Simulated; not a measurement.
C2H6BeGe at 2 levels of theory: results, times and hardware

C2H6BeGe (SMILES [CH3][Ge+]1[BeH-][CH2]1) has 10 atoms, and is taken here as neutral and with spin multiplicity 1. A run at the r²SCAN-D4/def2-SVP level (99 basis functions) needed 1.9 s, on 2 threads of an Arm Neoverse V1.

Neighbour distances include: Ge–C 2.00 to 2.05 Å, Be–Ge 2.59 Å, Be–C 1.72 Å, C–H 1.09 to 1.10 Å. Single points, run with an electronic-structure code. Hardware for each run: 2 threads of an Arm Neoverse V1.

Method     Basis                    Energy (hartree)  Wall time  Notes
r²SCAN-D4  def2-SVP (99 functions)  −2171.10851       1.9 s      no search from other starts
HF         STO-3G (39 functions)    −2144.42814       0.18 s

No ratio is drawn from the two times, since the runs differ in settings.

The r²SCAN-D4/def2-SVP run was launched with:
    dft run input.yaml --threads 2 --pin off --max-ram 4350MiB --events-out events.jsonl --progress --plain --runs-dir runs

Each time is the wall time of a single run on a host shared with other jobs, which makes it rough. The times of the program are those of a development build of December 2026. Unless noted, its times include a search for a lower state from other starts. Results belong to these settings; their convergence is not shown here.
